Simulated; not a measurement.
What HF and r²SCAN cost for CH4B

CH4B has 6 atoms, and is taken here with a charge of −1 and with spin multiplicity 1. A run at the r²SCAN-D4/def2-SVPD level (72 basis functions) finished in 3.9 s, on 2 threads of an Arm Neoverse V1. Every run below took under ten seconds.

Neighbour distances: C–H 1.30 Å, B–H 1.20 to 1.30 Å. Single points, run with an electronic-structure code. Each one ran with 2 threads of an Arm Neoverse V1.

Method     Basis                     Energy (hartree)  Wall time  Notes
r²SCAN-D4  def2-SVPD (72 functions)  −64.99827         3.9 s      no search from other starts
HF         STO-3G (14 functions)     −63.65447         0.08 s

No cost ratio is given, since the runs differ in settings.

The r²SCAN-D4/def2-SVPD run was launched with:
    dft run input.yaml --threads 2 --pin off --max-ram 4350MiB --events-out events.jsonl --progress --plain --runs-dir runs

Each time is the wall time of a single run on a host shared with other jobs, which makes it rough. The times of the program are those of a development build of December 2026. Unless noted, its times include a search for a lower state from other starts. Results belong to these settings; their convergence is not shown here.
